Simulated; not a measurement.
# The cost of calculations on Si2NH9O

Si2NH9O has 13 atoms, and is taken here as neutral and with spin multiplicity 1. A geometry optimisation at the B3LYP-D4/def2-SVP level (109 basis functions) finished in 96 s, on 2 threads of an Arm Neoverse V1. Every run below took under five minutes.

Neighbour distances at the start: Si–O 1.65 Å, Si–H 1.45 to 1.49 Å, N–H 1.02 Å. No bond of normal length joins Si2H6O and NH3, which come within 1.93 Å. Geometry optimisation, run with an electronic-structure code. Settings: def2-SVP (109 functions). B3LYP-D4 took 96 s on 2 threads of an Arm Neoverse V1. Result: energy −714.20542 hartree, dipole 1.98 D.

Neighbour distances at the start: Si–O 1.66 Å, Si–H 1.47 to 1.49 Å, N–H 1.02 to 1.03 Å. No bond of normal length joins Si2H6O and NH3, which come within 1.87 Å. Geometry optimisation, computed with an electronic-structure code. Settings: 6-31G* (86 functions). r²SCAN took 32 s on 2 threads of an Arm Neoverse V2. Result: energy −714.25118 hartree, dipole 2.23 D.

The B3LYP-D4/def2-SVP run was launched with `dft run input.yaml --threads 2 --pin off --max-ram 3072MiB --backend cpu --events-out ev --progress --plain --runs-dir out`.

Each time is the wall time of a single run on a host shared with other jobs, which makes it rough. The program was a development build of December 2026, and later builds may differ in speed. Unless noted, its times include a search for a lower state from other starts. The results hold for the settings shown, and need not be converged.
